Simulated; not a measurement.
# AlB12: results and run times by method

AlB12 has 13 atoms, and is taken here as neutral and with spin multiplicity 2. A run at the PBE0-D4/def2-TZVPD level (487 basis functions) needed 93 s, on 4 threads of an Arm Neoverse V1. Every run below took under five minutes.

Neighbour distances: Al–B 1.98 to 2.30 Å, B–B 1.53 to 2.02 Å. Single points, computed with an electronic-structure code. Settings: def2-TZVPD (487 functions); unrestricted; no search from other starts. Each one ran with 4 threads of an Arm Neoverse V1.

| Method | Energy (hartree) | Wall time | Notes |
| --- | --- | --- | --- |
| PBE-D4 | −539.92718 | 33 s | started from an earlier run |
| r²SCAN-D4 | −540.29270 | 61 s | started from an earlier run |
| PBE0-D4 | −539.98205 | 93 s |  |

No ratio to PBE-D4 is drawn for r²SCAN-D4 or PBE0-D4, because of different settings or a start from an earlier run.

The PBE0-D4 run was launched with `dft run in.yaml --threads 4 --pin off --events-out ev --progress --plain --max-ram 6963MiB`.

Times are wall-clock times, each measured once on a shared host, where other jobs can slow it. The program was a development build of December 2026, and later builds may differ in speed. Results belong to these settings; their convergence is not shown here.
